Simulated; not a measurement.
# What PBE and PBE0 cost for C8H24HfN4

C8H24HfN4 has 37 atoms, and is taken here with a charge of −1 and with spin multiplicity 2. A run at the PBE0-D4/def2-SVP level (320 basis functions) needed 82 s, on 4 threads of an Arm Neoverse V1. Every run below took under five minutes.

Neighbour distances: Hf–N 2.06 to 2.07 Å, Hf–C 3.00 to 3.05 Å, C–N 1.44 to 1.45 Å, C–H 1.10 to 1.11 Å. Single points, computed with an electronic-structure code. Settings: def2-SVP (320 functions); unrestricted; no search from other starts; core potential. Each one ran with 4 threads of an Arm Neoverse V1.

| Method | Energy (hartree) | Wall time | Notes |
| --- | --- | --- | --- |
| PBE-D4 | −585.30410 | 62 s | started from an earlier run |
| PBE0-D4 | −585.33610 | 82 s |  |

No ratio is drawn from the two times, since the runs differ in settings. The highest filled level lies above zero in at least one run, where the extra charge is then held only by the finite basis.

The PBE0-D4 run was launched with `dft run in.yaml --threads 4 --pin off --events-out ev --progress --plain --max-ram 6963MiB`.

Times are wall-clock times, each measured once on a shared host, where other jobs can slow it. The times of the program are those of a development build of December 2026. Results belong to these settings; their convergence is not shown here.
